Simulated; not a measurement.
# GePH3Cl3F: results and run times by method

GePH3Cl3F has 9 atoms, and is taken here as neutral and with spin multiplicity 1. A geometry optimisation at the PBE0-D4/def2-SVP level (133 basis functions) needed 28 s, on 4 threads of an Arm Neoverse V1. Every run below took under a minute.

Neighbour distances at the start: Ge–Cl 2.11 to 2.12 Å, Ge–F 1.70 Å, P–H 1.42 to 1.43 Å. No bond of normal length joins GeCl3F and PH3, which come within 2.12 Å. Geometry optimisation, computed with an electronic-structure code. Settings: def2-SVP (133 functions). PBE0-D4 took 28 s on 4 threads of an Arm Neoverse V1. Result: energy −3898.93912 hartree, dipole 1.21 D.

Neighbour distances at the start: Ge–Cl 2.14 to 2.20 Å, Ge–F 1.74 Å, P–H 1.43 to 1.44 Å. No bond of normal length joins GeCl3F and PH3, which come within 2.57 Å. Geometry optimisation, run with an electronic-structure code. Settings: def2-SVP (133 functions). PBE took 24 s on 4 threads of an Arm Neoverse V1. Result: energy −3898.72847 hartree, dipole 0.93 D.

The PBE0-D4 run was launched with `dft run input.yaml --threads 4 --pin off --max-ram 5120MiB --backend cpu --events-out ev --progress --plain --runs-dir out`.

Times are wall-clock times, each measured once on a shared host, where other jobs can slow it. The program was a development build of December 2026, and later builds may differ in speed. Unless noted, its times include a search for a lower state from other starts. The results hold for the settings shown, and need not be converged.
